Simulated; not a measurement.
# Timings for C3H8OSi: PBE, CCSD(T) and more

C3H8OSi (SMILES CC=C(O)[SiH3]) has 13 atoms, and is taken here as neutral and with spin multiplicity 1. A run at the CCSD(T)/def2-TZVPP level (278 basis functions) finished in 3.3 min, on 4 threads of an Arm Neoverse V1. Every run below took under five minutes.

Neighbour distances include: Si–C 1.87 Å, C–O 1.37 Å, C–C 1.34 to 1.49 Å, Si–H 1.48 to 1.49 Å. Single points, run with an electronic-structure code. Each run used 4 threads of an Arm Neoverse V1.

| Method | Basis | Energy (hartree) | Correlation energy (hartree) | HOMO–LUMO gap (eV) | Dipole (D) | Wall time | Notes |
| --- | --- | --- | --- | --- | --- | --- | --- |
| PBE-D4 | def2-TZVPP (278 functions) | −483.51892 | – | 4.64 | 0.51 | 2.7 s | also forces |
| r²SCAN-D4 | def2-TZVPP (278 functions) | −483.77029 | – | 5.09 | 0.52 | 5.0 s | also forces |
| B3LYP-D4 | def2-TZVPP (278 functions) | −483.95286 | – | 6.22 | 0.59 | 5.5 s | also forces |
| PBE0-D4 | def2-TZVPP (278 functions) | −483.56356 | – | 6.70 | – | 3.2 s |  |
| ωB97X-V | def2-TZVPP (278 functions) | −483.80079 | – | 10.96 | – | 8.5 s |  |
| B2PLYP | def2-TZVPP (278 functions) | −483.62344 | – | – | – | 6.0 s | 9 frozen orbitals |
| MP2 | def2-QZVPP (538 functions) | −483.06083 | −0.92675 | – | – | 27 s | 9 frozen orbitals |
| CCSD(T) | def2-TZVPP (278 functions) | −483.06805 | −0.95207 | – | – | 3.3 min | 9 frozen orbitals |

At the same numerical settings on the same kind of machine, r²SCAN-D4/def2-TZVPP took about 1.8 times as long as PBE-D4/def2-TZVPP, and B3LYP-D4/def2-TZVPP about 2.0 times. No ratio to PBE-D4/def2-TZVPP is drawn for the other higher levels, since the runs differ in settings.

The CCSD(T)/def2-TZVPP run was launched with `dft run in.yaml --threads 4 --pin off --events-out ev --progress --plain --max-ram 10444MiB`.

Each time is the wall time of a single run on a host shared with other jobs, which makes it rough. The program was a development build of December 2026, and later builds may differ in speed. Unless noted, its times include a search for a lower state from other starts. The results hold for the settings shown, and need not be converged.
